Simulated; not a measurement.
# Ga2SbP: results and run times by method

The system is a crystal of composition Ga2SbP. A run at the HSE06 level (8 atoms, 4×4×4 k mesh) took 3.6 min, on 4 threads of an Arm Neoverse V2. Every run below took under five minutes.

Cell: 8 atoms, space group I-42d, edges of 7.059 Å, angles of 131.5°, 131.5° and 71°, 24.13 Å³ per atom. Single points with forces, stress and bands on a path, run with an electronic-structure code. Settings: no spin polarisation. Each one ran with 4 threads of an Arm Neoverse V2.
- PBE (plane waves to 420 eV with PAW; 6×6×6 mesh): 18 s; gap 0.77 eV, pressure 2.1 GPa, largest force 0.044 eV/Å
- r²SCAN (plane waves to 500 eV with PAW; 6×6×6 mesh): 18 s; gap 1.23 eV, pressure 0.0 GPa, largest force 0.000 eV/Å
- HSE06 (plane waves to 420 eV with PAW; 4×4×4 mesh; also fields on a grid): 3.6 min; gap 1.60 eV, pressure 0.3 GPa, largest force 0.026 eV/Å
- PBE0 (plane waves to 420 eV with PAW; 4×4×4 mesh): 3.7 min; gap 2.20 eV, pressure 0.1 GPa, largest force 0.030 eV/Å

No ratio to PBE is drawn for r²SCAN, HSE06 or PBE0, since the runs differ in settings.

Starting cell: 8 atoms, space group I-42d, edges of 7.136 Å, angles of 131.5°, 131.5° and 71°, 24.96 Å³ per atom. Relaxation of cell and atoms, run with an electronic-structure code. Settings: plane waves to 500 eV with PAW; a 6×6×6 k mesh; no spin polarisation. r²SCAN took 63 s on 4 threads of an Arm Neoverse V2. Result: relaxed volume 24.13 Å³/atom, gap 1.23 eV.

The HSE06 run was launched with `dft run input.yaml --threads 4 --pin off --max-ram 6451MiB --backend cpu --events-out ev --progress --plain --runs-dir out`.

Each time is the wall time of a single run on a host shared with other jobs, which makes it rough. The program was a development build of December 2026, and later builds may differ in speed. Gaps are read on the k mesh, which can miss the band edges. Results belong to these settings; their convergence is not shown here.
